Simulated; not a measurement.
# The cost of calculations on C2H3MgNaO

C2H3MgNaO has 8 atoms, and is taken here as neutral and with spin multiplicity 1. A run at the r²SCAN-D4/def2-SVP level (90 basis functions) took 5.4 s, on 1 thread of an Intel Xeon at 2.5 GHz (Skylake/Cascade Lake). Every run below took under ten seconds.

Neighbour distances include: Na–Mg 3.83 Å, Mg–O 1.91 Å, Na–O 1.92 Å, Mg–C 2.12 to 2.27 Å. Single points, computed with an electronic-structure code. Hardware for each run: 1 thread of an Intel Xeon at 2.5 GHz (Skylake/Cascade Lake).
- r²SCAN-D4 (def2-SVP, 90 functions; no search from other starts): 5.4 s; energy −515.20597 hartree
- HF (STO-3G, 36 functions): 0.87 s; energy −507.34008 hartree

No cost ratio is given, since the runs differ in settings.

The r²SCAN-D4/def2-SVP run was launched with `dft run input.yaml --threads 1 --pin off --max-ram 2610MiB --events-out events.jsonl --progress --plain --runs-dir runs`.

Times are wall-clock times, each measured once on a host shared with other jobs, which makes it rough. The program was a development build of December 2026, and later builds may differ in speed. Unless noted, its times include a search for a lower state from other starts. The results hold for the settings shown, and need not be converged.
